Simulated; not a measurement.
# H2O2: results and run times by method

H2O2 has 4 atoms, and is taken here with a charge of +1 and with spin multiplicity 4, which need not be its ground state. A run at the SC-NEVPT2(5,6)/cc-pVDZ level (38 basis functions) needed 0.87 s, on 1 thread of an Arm Neoverse V2. Every run below took under ten seconds.

Neighbour distances: O–H 0.97 Å. No bond of normal length joins HO and HO, which come within 1.88 Å. Single points, run with an electronic-structure code. Settings: cc-pVDZ (38 functions). Each one ran with 1 thread of an Arm Neoverse V2.

| Method | Energy (hartree) | Correlation energy (hartree) | Wall time | Notes |
| --- | --- | --- | --- | --- |
| LDA | −149.94461 | – | 0.27 s | unrestricted |
| PBE | −150.91203 | – | 0.54 s | unrestricted |
| r²SCAN | −151.00726 | – | 1.2 s | unrestricted |
| HF | −150.40532 | – | 0.12 s | unrestricted |
| B3LYP | −151.07163 | – | 0.72 s | unrestricted |
| PBE0 | −150.91583 | – | 0.69 s | unrestricted |
| ωB97M-V | −151.01890 | – | 2.8 s | unrestricted |
| B2PLYP | −150.94521 | – | 0.87 s | 2 frozen orbitals; unrestricted |
| RPA@PBE | −150.88624 | −0.49903 | 0.78 s | 2 frozen orbitals; unrestricted |
| SC-NEVPT2(5,6) | −150.69373 | – | 0.87 s | restricted open-shell |

No ratio to PBE is drawn for the higher levels, because of different settings or searches for a lower state.

The SC-NEVPT2(5,6) run was launched with `dft run in.yaml --threads 1 --pin off --events-out ev --progress --plain --max-ram 2393MiB`.

Each time is the wall time of a single run on a host shared with other jobs, which makes it rough. The times of the program are those of a development build of December 2026. Unless noted, its times include a search for a lower state from other starts. Results belong to these settings; their convergence is not shown here.
